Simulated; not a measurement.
# Timings for Si48C47O: PBEsol and HSE06

The system is a supercell of composition Si48C47O. A run at the HSE06 level (96 atoms, 1×1×1 shifted k mesh) needed 42 s, on one NVIDIA H100 GPU and 2 threads of an AMD EPYC 7R13 (Zen 3).

Cell: 96 atoms, edges of 9.234, 10.663 and 10.076 Å, angles of 90°, 10.33 Å³ per atom. Single point with forces, populations and analysis of states, run with an electronic-structure code. Settings: plane waves to 420 eV with PAW; a 1×1×1 shifted k mesh; no spin polarisation; symmetry off. HSE06 took 42 s on one NVIDIA H100 GPU and 2 threads of an AMD EPYC 7R13 (Zen 3). Result: gap 1.83 eV, largest force 0.301 eV/Å.

Starting cell: 96 atoms, edges of 9.234, 10.663 and 10.076 Å, angles of 90°, 10.33 Å³ per atom. Its atoms' positions may differ from those above. Relaxation of the atoms, run with an electronic-structure code. Further output: populations. Settings: plane waves to 420 eV with PAW; a 1×1×1 shifted k mesh; no spin polarisation; symmetry off. PBEsol took 29 s on one NVIDIA H100 GPU and 2 threads of an AMD EPYC 7R13 (Zen 3). Result: gap 1.14 eV.

The HSE06 run was launched with `dft run in.yaml --threads 2 --pin off --max-ram 20900MiB --runs-dir r --events-out ev --progress --plain --backend cuda --devices 0, --max-vram 18GiB`.

Each time is the wall time of a single run on a shared host, where other jobs can slow it. Other jobs may have used the GPU too. The program was a development build of December 2026, and later builds may differ in speed. Gaps lie between the cell's highest filled and lowest empty level on the k mesh. Results belong to these settings; their convergence is not shown here.
